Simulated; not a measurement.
# The cost of calculations on Mg3S3

Mg3S3 has 6 atoms, and is taken here as neutral and with spin multiplicity 3, which need not be its ground state. A run at the PBE0-D4/def2-TZVP level (207 basis functions) finished in 19 s, on 4 threads of an Arm Neoverse V2. Every run below took under a minute.

Neighbour distances: S–S 2.20 Å, Mg–S 2.30 to 2.61 Å, Mg–Mg 3.07 Å. Single points, computed with an electronic-structure code. Settings: def2-TZVP (207 functions); unrestricted; no search from other starts. Each run used 4 threads of an Arm Neoverse V2.

| Method | Energy (hartree) | Wall time | Notes |
| --- | --- | --- | --- |
| PBE-D4 | −1794.12473 | 9.5 s | started from an earlier run |
| r²SCAN-D4 | −1794.84150 | 24 s | started from an earlier run |
| PBE0-D4 | −1794.26673 | 19 s |  |

No ratio to PBE-D4 is drawn for r²SCAN-D4 or PBE0-D4, because of different settings or a start from an earlier run.

The PBE0-D4 run was launched with `dft run in.yaml --threads 4 --pin off --events-out ev --progress --plain --max-ram 4787MiB`.

Each time is the wall time of a single run on a shared host, where other jobs can slow it. The program was a development build of December 2026, and later builds may differ in speed. Results belong to these settings; their convergence is not shown here.
